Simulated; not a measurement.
# The cost of calculations on SrSi2Bi2

The system is a crystal of composition SrSi2Bi2. A relaxation of cell and atoms at the r²SCAN level (5 atoms, 6×6×6 k mesh) took 99 s, on 1 thread of an Intel Xeon Platinum 8488C (Sapphire Rapids).

Starting cell: 5 atoms, space group R-3m, edges of 9.338 Å, angles of 26.3°, 28.19 Å³ per atom. Relaxation of cell and atoms, computed with an electronic-structure code. Settings: plane waves to 500 eV with PAW; a 6×6×6 k mesh; no spin polarisation. r²SCAN took 99 s on 1 thread of an Intel Xeon Platinum 8488C (Sapphire Rapids). Result: relaxed volume 28.20 Å³/atom, no gap.

Starting cell: 5 atoms, space group R-3m, edges of 9.227 Å, angles of 26.3°, 27.18 Å³ per atom. Relaxation of cell and atoms, computed with an electronic-structure code. Settings: plane waves to 420 eV with PAW; a 12×12×12 k mesh; no spin polarisation. PBEsol took 8.0 min on 1 thread of an AMD EPYC (Zen 3). Result: relaxed volume 27.16 Å³/atom, no gap.

The r²SCAN run was launched with `dft run input.yaml --threads 1 --pin off --max-ram 2560MiB --backend cpu --events-out ev --progress --plain --runs-dir out`.

Times are wall-clock times, each measured once on a host shared with other jobs, which makes it rough. The program was a development build of December 2026, and later builds may differ in speed. Results belong to these settings; their convergence is not shown here.
